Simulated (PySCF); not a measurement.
# The cost of calculations on C13H20O4

C13H20O4 (SMILES CC=CCCC(O)C1=C(C)C(=O)C(C)(O)C1O) has 37 atoms, and is taken here as neutral and with spin multiplicity 1. An NMR calculation at the B3LYP/pcSseg-1 level (389 basis functions) took 9.4 min in PySCF, on 1 thread of an Intel Xeon Platinum 8259CL (Cascade Lake).

Neighbour distances: C–O 1.21 to 1.42 Å, C–C 1.32 to 1.55 Å, O–H 0.96 to 0.97 Å, C–H 1.08 to 1.10 Å. NMR calculations, computed with PySCF 2.14.0 (with in-house routines). Settings: pcSseg-1 (389 functions); density fitting. Each one ran with 1 thread of an Intel Xeon Platinum 8259CL (Cascade Lake).

| Method | Mean C shielding (ppm) | Mean H shielding (ppm) | HOMO–LUMO gap (eV) | Wall time | Notes |
| --- | --- | --- | --- | --- | --- |
| PBE | 91.8 | 29.03 | 2.99 | 15 min |  |
| B3LYP | 90.7 | 29.22 | 4.87 | 9.4 min |  |
| PBE0 | 96.9 | 29.11 | 5.28 | 11 min | also fields on a grid |

No ratio to PBE is drawn for B3LYP or PBE0, because of different settings or possibly different loads on the hosts. A busy host probably lengthened the runs of PBE, B3LYP and PBE0.

Each time is the wall time of a single run on a host shared with other jobs, which makes it rough. The results hold for the settings shown, and need not be converged.
